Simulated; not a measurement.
# V4GaS8 at 2 levels of theory: results, times and hardware

The system is a crystal of composition V4GaS8. A run at the r²SCAN level (13 atoms, 5×5×5 k mesh) finished in 15 s, on 4 threads of an Intel Xeon 6975P-C (Granite Rapids).

Cell: 13 atoms, space group R3m, edges of 6.834 Å, angles of 59.7°, 17.23 Å³ per atom. Single points with forces and stress, computed with an electronic-structure code. Settings: a 5×5×5 k mesh; no spin polarisation. Each one ran with 4 threads of an Intel Xeon 6975P-C (Granite Rapids).
- PBE (plane waves to 420 eV with PAW (an earlier set)): 7.2 s; no gap, pressure 1.8 GPa, largest force 0.698 eV/Å
- r²SCAN (plane waves to 500 eV with PAW (an earlier set)): 15 s; no gap, pressure 0.4 GPa, largest force 0.847 eV/Å

No cost ratio is given, since the runs differ in settings. The forces show that the atoms are well away from equilibrium.

The r²SCAN run was launched with `dft run input.yaml --threads 4 --pin off --max-ram 10240MiB --backend cpu --events-out ev --progress --plain --runs-dir out`.

Times are wall-clock times, each measured once on a shared host, where other jobs can slow it. The times of the program are those of a development build of December 2026. The results hold for the settings shown, and need not be converged.
